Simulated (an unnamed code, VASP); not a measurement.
The cost of calculations on TiAl3

The system is a crystal of composition TiAl3. A run at the B3LYP level (4 atoms, 5×5×5 k mesh) needed 24 s in the unnamed code, on one NVIDIA H100 GPU and 2 threads of an AMD EPYC 7R13 (Zen 3).

Cell: 4 atoms, space group I4/mmm, edges of 5.062 Å, angles of 135.6°, 135.6° and 64.5°, 15.63 Å³ per atom. Single points with forces and stress, run with the unnamed code. Settings: no spin polarisation.

Method   Basis                         k mesh  Gap (eV)  Pressure (GPa)  Wall time  Hardware
PBE      PAW, 420 eV                   6×6×6   none      2.1             1.6 s      1 thread, Intel Xeon Platinum 8488C (Sapphire Rapids)
r²SCAN   PAW (an earlier set), 600 eV  6×6×6   none      0.1             3.0 s      4 threads, Intel Xeon Platinum 8375C (Ice Lake)
HF       PAW, 420 eV                   5×5×5   none      5.4             71 s       1 × NVIDIA H100 + 2 threads, AMD EPYC 7R13 (Zen 3)
B3LYP    PAW, 420 eV                   5×5×5   none      2.3             24 s       1 × NVIDIA H100 + 2 threads, AMD EPYC 7R13 (Zen 3)
PBE0     PAW, 420 eV                   5×5×5   none      −0.2            27 s       1 × NVIDIA H100 + 2 threads, AMD EPYC 7R13 (Zen 3)
PBEsol0  PAW, 420 eV                   5×5×5   none      −2.0            18 s       1 × NVIDIA H100 + 2 threads, AMD EPYC 7R13 (Zen 3)

No ratio to PBE is drawn for the higher levels, since the runs differ in hardware and settings.

The starting cell is the same as above. Relaxations of cell and atoms, computed with VASP 6.6.1. Settings: a 9×9×9 k mesh; no spin polarisation.

Method      Basis                    Relaxed volume (Å³/atom)  Gap (eV)
PBE-D3(BJ)  PAW (Al, Ti_sv), 500 eV  15.29                     none
r²SCAN-D4   PAW (Al, Ti_sv), 550 eV  15.49                     none

Each step of the r²SCAN-D4 run was launched with:
    mpirun -np 1 vasp_std > vasp.out

Each time is the wall time of a single run on a shared host, where other jobs can slow it. Other jobs may have used the GPU too. The times of the unnamed code are those of a development build of December 2026. The 5×5×5 mesh is coarse, and a denser one would cost more. The results hold for the settings shown, and need not be converged.
